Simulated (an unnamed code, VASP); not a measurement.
What PBE and PBE0 cost for TlS

The system is a crystal of composition TlS. A run at the PBE0 level (2 atoms, 4×4×4 k mesh) finished in 5.1 min in VASP, with 1 MPI rank on an AMD EPYC (Zen 5).

Cell: 2 atoms, space group Fm-3m, edges of 4.259 Å, angles of 60°, 27.32 Å³ per atom. Single points, computed with VASP 6.6.1. Settings: no spin polarisation. Each run used 1 MPI rank on an AMD EPYC (Zen 5).

Method  Basis                  k mesh  Gap (eV)  Pressure (GPa)  Wall time
PBE     PAW (S, Tl_d), 500 eV  8×8×8   none      −3.1            15 s
PBE0    PAW (S, Tl_d), 400 eV  4×4×4   none      −5.8            5.1 min

No cost ratio is given, since the runs differ in settings. The time of PBE0 includes a first step with PBE, which took 5.1 s.

Another cell: 2 atoms, space group Fm-3m, edges of 4.142 Å, angles of 60°, 25.12 Å³ per atom. Single points with forces, stress and bands on a path, run with the unnamed code. Settings: no spin polarisation.

Method  Basis        k mesh    Gap (eV)  Pressure (GPa)  Notes
LDA     PAW, 420 eV  6×6×6     none      −4.9            also band characters
r²SCAN  PAW, 500 eV  16×16×16  none      −1.6            also DOS, Bader charges, populations and fields on a grid

Each step of the PBE0 run was launched with:
    mpirun -np 1 vasp_std > vasp.out

Each time is the wall time of a single run on a host shared with other jobs, which makes it rough. The 4×4×4 mesh is coarse, and a denser one would cost more. Results belong to these settings; their convergence is not shown here.
